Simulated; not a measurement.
# W32S63F at 3 levels of theory: results, times and hardware

The system is a supercell of composition W32S63F. A run at the HSE06 level (96 atoms, 1×1×1 shifted k mesh) finished in 2.2 min, on one NVIDIA H100 GPU and 4 threads of an AMD EPYC 7R13 (Zen 3), building on an earlier run. Every run below took under five minutes.

Cell: 96 atoms, edges of 12.508, 12.508 and 12.165 Å, angles of 90°, 90° and 120°, 17.17 Å³ per atom. Single points with forces, run with an electronic-structure code. Settings: spin-polarised; total moment held. Each one ran with one NVIDIA H100 GPU and 4 threads of an AMD EPYC 7R13 (Zen 3).

| Method | Basis | k mesh | Gap (eV) | Largest force (eV/Å) | Net moment (μB) | Wall time | Notes |
| --- | --- | --- | --- | --- | --- | --- | --- |
| PBE | PAW (an earlier set), 420 eV | 2×2×2 shifted | 0.39 | 0.054 | 1.00 | 37 s | started from an earlier run; also populations, field gradients and analysis of states |
| r²SCAN | PAW (an earlier set), 500 eV | 1×1×1 shifted | 0.69 | 0.349 | 1.00 | 8.9 s |  |
| HSE06 | PAW (an earlier set), 420 eV | 1×1×1 shifted | 1.28 | 0.560 | 1.00 | 2.2 min | started from an earlier run; also populations, field gradients and analysis of states |

No ratio to PBE is drawn for r²SCAN or HSE06, since the runs differ in settings.

Each time is the wall time of a single run on a host shared with other jobs, which makes it rough. Other jobs may have used the GPU too. The times of the program are those of a development build of December 2026. With spin, its times can include a search for a lower state. Gaps lie between the cell's highest filled and lowest empty level on the k mesh. Results belong to these settings; their convergence is not shown here.
